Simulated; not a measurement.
# The cost of calculations on Cd8Te8

The system is an interface cell of composition Cd8Te8. A run at the HSE06 level (16 atoms, 6×6×1 k mesh) needed 3.2 min, on 4 threads of an AMD EPYC 9R45 (Zen 5).

Cell: 16 atoms, edges of 4.680, 4.680 and 30.587 Å, angles of 90°, 90° and 120°. Single points, computed with an electronic-structure code. Settings: plane waves to 420 eV with PAW (an earlier set); no spin polarisation. Each one ran with 4 threads of an AMD EPYC 9R45 (Zen 5).
- PBE-D3(BJ) (9×9×1 mesh; also forces and fields on a grid): 19 s; gap 0.59 eV
- HSE06 (6×6×1 mesh): 3.2 min; gap 1.42 eV

No cost ratio is given, since the runs differ in settings.

Another structure of this composition, at the start: 16 atoms, edges of 4.609, 4.609 and 30.107 Å, angles of 90°, 90° and 120°. Relaxation of the atoms and part of the cell, run with an electronic-structure code. Further output: fields on a grid. Settings: plane waves to 500 eV with PAW (an earlier set); a 9×9×2 k mesh; no spin polarisation. r²SCAN+rVV10 took 11 min on 4 threads of an Arm Neoverse V2. Result: gap 1.19 eV.

The HSE06 run was launched with `dft run input.yaml --threads 4 --pin off --max-ram 12288MiB --backend cpu --events-out ev --progress --plain --runs-dir out`.

Times are wall-clock times, each measured once on a shared host, where other jobs can slow it. The program was a development build of December 2026, and later builds may differ in speed. Gaps lie between the cell's highest filled and lowest empty level on the k mesh. The results hold for the settings shown, and need not be converged.
